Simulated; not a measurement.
# The cost of calculations on NaSiNH3

NaSiNH3 has 6 atoms, and is taken here as neutral and with spin multiplicity 2. A run at the CCSD(T)/def2-TZVPP level (147 basis functions) took 71 s, on 2 threads of an Arm Neoverse V2.

Neighbour distances include: Na–Si 2.88 Å, Si–N 1.68 Å, Na–N 2.13 Å, Si–H 1.52 to 1.55 Å. Single points, run with an electronic-structure code. Settings: def2-TZVPP (147 functions); unrestricted. Each run used 2 threads of an Arm Neoverse V2.

| Method | Energy (hartree) | Correlation energy (hartree) | Wall time | Notes |
| --- | --- | --- | --- | --- |
| PBE-D4 | −508.02178 | – | 3.5 s |  |
| r²SCAN-D4 | −508.26937 | – | 7.0 s |  |
| B3LYP-D4 | −508.39715 | – | 3.6 s |  |
| PBE0-D4 | −508.06503 | – | 3.4 s |  |
| ωB97M-V | −508.28735 | – | 13 s |  |
| CCSD(T) | −507.54476 | −0.54835 | 71 s | 7 frozen orbitals |

No ratio to PBE-D4 is drawn for the higher levels, because of different settings or searches for a lower state.

The CCSD(T) run was launched with `dft run in.yaml --threads 2 --pin off --events-out ev --progress --plain --max-ram 4352MiB`.

Each time is the wall time of a single run on a host shared with other jobs, which makes it rough. The times of the program are those of a development build of December 2026. Unless noted, its times include a search for a lower state from other starts. Results belong to these settings; their convergence is not shown here.
